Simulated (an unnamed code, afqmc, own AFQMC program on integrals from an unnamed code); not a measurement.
# How long does CCSDT(Q) take for CH3Zr?

CH3Zr has 5 atoms, and is taken here as neutral and with spin multiplicity 2. A run at the CCSDT(Q)/def2-SVP level (60 basis functions) finished in 3.9 min in the unnamed code, on 1 thread of an Arm Neoverse V2.

Neighbour distances: Zr–C 2.16 Å, C–H 1.10 Å. The geometry need not be a minimum. Single points, run with the unnamed code. Settings: def2-SVP (60 functions); core potential.

| Method | Energy (hartree) | Correlation energy (hartree) | Wall time | Hardware | Notes |
| --- | --- | --- | --- | --- | --- |
| PBE | −86.73871 | – | 27 s | 1 thread, Arm Neoverse V2 | unrestricted |
| revPBE | −86.81944 | – | 42 s | 1 thread, Arm Neoverse V2 | unrestricted |
| r²SCAN | −86.78385 | – | 68 s | 1 thread, Arm Neoverse V2 | unrestricted |
| HF | −86.00851 | – | 6.0 s | 1 thread, Arm Neoverse V2 | unrestricted |
| B3LYP | −86.81123 | – | 21 s | 1 thread, Arm Neoverse V2 | unrestricted |
| HSE06 | −86.72143 | – | 15 s | 1 thread, Arm Neoverse V2 | unrestricted |
| ωB97M-V | −86.67228 | – | 59 s | 1 thread, Arm Neoverse V2 | unrestricted |
| B2PLYP | −86.57385 | – | 23 s | 1 thread, Arm Neoverse V2 | 5 frozen orbitals; unrestricted |
| RPA@PBE | −86.37323 | −0.38897 | 31 s | 1 thread, Arm Neoverse V2 | 5 frozen orbitals; unrestricted |
| MRCISD+Q(9,9) | −86.24752 | – | 25 s | 1 thread, Arm Neoverse V2 | frozen core; restricted open-shell |
| CCSD(T) | −86.24931 | −0.24080 | 13 s | 1 thread, Arm Neoverse V2 | 5 frozen orbitals; unrestricted |
| CCSDT(Q) | −86.25074 | −0.25138 | 3.9 min | 1 thread, Arm Neoverse V2 | 5 frozen orbitals; restricted open-shell |
| CCSDT(Q) | −86.25074 | −0.25138 | 27 s | 1 × NVIDIA H100 + 1 thread, AMD EPYC 7R13 (Zen 3) | 5 frozen orbitals; restricted open-shell |

No ratio to PBE is drawn for the higher levels, because of different hardware or settings or searches for a lower state. ⟨S²⟩ of the unrestricted determinant reaches 1.50, against 0.75 for a pure spin state. The T1 diagnostic reaches 0.077, so coupled cluster is less dependable here than usual.

The geometry is the same as above. Single point, computed with afqmc (an in-house AFQMC program). Settings: def2-SVP (60 functions); unrestricted; 11 correlated electrons; integrals made beforehand. AFQMC/HF (phaseless, with the HF trial state; statistical error 0.97 millihartree) result: energy −86.25028 hartree.

The CCSDT(Q) (CPU) run was launched with `dft run in.yaml --threads 1 --pin off --events-out ev --progress --plain --max-ram 2393MiB`.

Times are wall-clock times, each measured once on a shared host, where other jobs can slow it. Other jobs may have used the GPU too. The unnamed code was a development build of December 2026, and later builds may differ in speed. Unless noted, its times include a search for a lower state from other starts. The results hold for the settings shown, and need not be converged.
